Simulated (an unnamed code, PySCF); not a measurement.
# C4H8O2 at 14 levels of theory: results, times and hardware

C4H8O2 (SMILES C=C(OC)OC) has 14 atoms, and is taken here as neutral and with spin multiplicity 1. A run at the CCSD(T)/def2-TZVPP level (298 basis functions) needed 6.5 s in the unnamed code, on one NVIDIA H100 GPU and 2 threads of an AMD EPYC 7R13 (Zen 3).

Neighbour distances: C–O 1.34 to 1.41 Å, C–C 1.34 Å, C–H 1.08 to 1.09 Å. Single points, run with the unnamed code.

| Method | Basis | Energy (hartree) | Correlation energy (hartree) | HOMO–LUMO gap (eV) | Dipole (D) | Wall time | Hardware | Notes |
| --- | --- | --- | --- | --- | --- | --- | --- | --- |
| LDA | def2-TZVPP (298 functions) | −305.22445 | – | 5.31 | – | 2.6 s | 1 × NVIDIA H100 + 2 threads, AMD EPYC 7R13 (Zen 3) |  |
| revPBE-D4 | def2-TZVPP (298 functions) | −307.70110 | – | 5.40 | – | 1.9 s | 1 × NVIDIA H100 + 2 threads, AMD EPYC 7R13 (Zen 3) |  |
| B97M-V | def2-TZVPP (298 functions) | −307.72419 | – | 5.82 | – | 2.7 s | 1 × NVIDIA H100 + 2 threads, AMD EPYC 7R13 (Zen 3) |  |
| r²SCAN-D4 | def2-TZVPP (298 functions) | −307.59806 | – | 5.87 | 2.05 | 3.1 s | 1 × NVIDIA H100 + 2 threads, AMD EPYC 7R13 (Zen 3) | also forces |
| HF | def2-SVP (124 functions) | −305.57724 | – | – | 2.28 | 5.0 s | 2 threads, AMD EPYC 7R13 (Zen 3) | also forces |
| HSE06-D4 | def2-TZVPP (298 functions) | −307.40372 | – | 6.64 | – | 2.4 s | 1 × NVIDIA H100 + 2 threads, AMD EPYC 7R13 (Zen 3) |  |
| PBE0-D4 | def2-TZVPP (298 functions) | −307.42047 | – | 7.41 | – | 2.6 s | 1 × NVIDIA H100 + 2 threads, AMD EPYC 7R13 (Zen 3) |  |
| ωB97M-V | def2-TZVPP (298 functions) | −307.64025 | – | – | – | 4.3 s | 1 × NVIDIA H100 + 2 threads, AMD EPYC 7R13 (Zen 3) |  |
| B2PLYP | def2-TZVPP (298 functions) | −307.52138 | – | – | – | 2.7 s | 1 × NVIDIA H100 + 2 threads, AMD EPYC 7R13 (Zen 3) | 6 frozen orbitals |
| MP2 | def2-QZVPP (582 functions) | −307.16888 | −1.22112 | – | – | 4.3 s | 1 × NVIDIA H100 + 2 threads, AMD EPYC 7R13 (Zen 3) | 6 frozen orbitals |
| RPA@PBE | def2-TZVPP (298 functions) | −307.69852 | −1.83290 | – | – | 2.7 s | 1 × NVIDIA H100 + 2 threads, AMD EPYC 7R13 (Zen 3) | 6 frozen orbitals |
| CCSD(T) | def2-TZVPP (298 functions) | −307.16184 | −1.22834 | – | – | 6.5 s | 1 × NVIDIA H100 + 2 threads, AMD EPYC 7R13 (Zen 3) | 6 frozen orbitals |

No ratio to LDA/def2-TZVPP is drawn for the higher levels, because of different settings or a GPU on a shared host. A busy host probably lengthened the run of LDA/def2-TZVPP.

Another geometry was used too. Neighbour distances: C–O 1.36 to 1.41 Å, C–C 1.33 Å, C–H 1.07 to 1.09 Å. NMR calculations with field gradients, computed with PySCF 2.14.0 (with in-house routines). Settings: density fitting. Each one ran with 1 thread of an Arm Neoverse V2.

| Method | Basis | Mean C shielding (ppm) | Mean H shielding (ppm) | HOMO–LUMO gap (eV) | Notes |
| --- | --- | --- | --- | --- | --- |
| B97-D | def2-SVP (124 functions) | 113.7 | 28.44 | 5.53 | continuum solvent, water |
| PBE0 | pcSseg-1 (142 functions) | 101.3 | 28.16 | 7.68 |  |

The CCSD(T)/def2-TZVPP run was launched with `dft run in.yaml --threads 2 --pin off --events-out ev --progress --plain --max-ram 22528MiB --backend cuda --devices 0, --max-vram 18GiB`.

Times are wall-clock times, each measured once on a shared host, where other jobs can slow it. Other jobs may have used the GPU too. The unnamed code was a development build of December 2026, and later builds may differ in speed. Unless noted, its times include a search for a lower state from other starts. The results hold for the settings shown, and need not be converged.
